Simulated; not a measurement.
InPO4 at 2 levels of theory: results, times and hardware

The system is a crystal of composition InPO4. A relaxation of cell and atoms at the r²SCAN level (12 atoms, 6×6×4 k mesh) took 3.0 min, on 1 thread of an Intel Xeon Platinum 8488C (Sapphire Rapids). Every run below took under five minutes.

Starting cell: 12 atoms, space group Cmcm, edges of 4.883, 4.883 and 6.918 Å, angles of 90°, 90° and 113.1°, 12.64 Å³ per atom. Relaxations of cell and atoms, run with an electronic-structure code. Settings: a 6×6×4 k mesh; no spin polarisation.

Method  Basis        Relaxed volume (Å³/atom)  Gap (eV)  Wall time  Hardware
PBE     PAW, 420 eV  12.69                     2.34      74 s       1 thread, Arm Neoverse V1
r²SCAN  PAW, 500 eV  12.16                     3.31      3.0 min    1 thread, Intel Xeon Platinum 8488C (Sapphire Rapids)

No cost ratio is given, since the runs differ in hardware and settings.

The r²SCAN run was launched with:
    dft run input.yaml --threads 1 --pin off --max-ram 2560MiB --backend cpu --events-out ev --progress --plain --runs-dir out

Each time is the wall time of a single run on a host shared with other jobs, which makes it rough. The program was a development build of December 2026, and later builds may differ in speed. Gaps are read on the k mesh, which can miss the band edges. Results belong to these settings; their convergence is not shown here.
